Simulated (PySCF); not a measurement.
DyCl4: results and run times by method

DyCl4 has 5 atoms, and is taken here as neutral and with spin multiplicity 1. A run at the TPSSh level (102 basis functions) finished in 8.5 s in PySCF, on 2 threads of an Arm Neoverse V1, building on an earlier run. Every run below took under ten seconds.

Neighbour distances: Dy–Cl 2.38 Å. Single points with forces, computed with PySCF 2.14.0. Settings: Dy lcecp-2-SVP with ECP54, Cl def2-SVP (102 functions); density fitting; 8 f electrons in the core, outside the multiplicity; started from an earlier run. Each one ran with 2 threads of an Arm Neoverse V1.

Method  Energy (hartree)  HOMO–LUMO gap (eV)  Wall time
M06-L   −1884.60532       5.49                8.1 s
TPSSh   −1884.63573       6.04                8.5 s

No cost ratio is given, because of a start from an earlier run.

The TPSSh run was launched with:
    OMP_NUM_THREADS=2 python run.py

Each time is the wall time of a single run on a host shared with other jobs, which makes it rough. The results hold for the settings shown, and need not be converged.
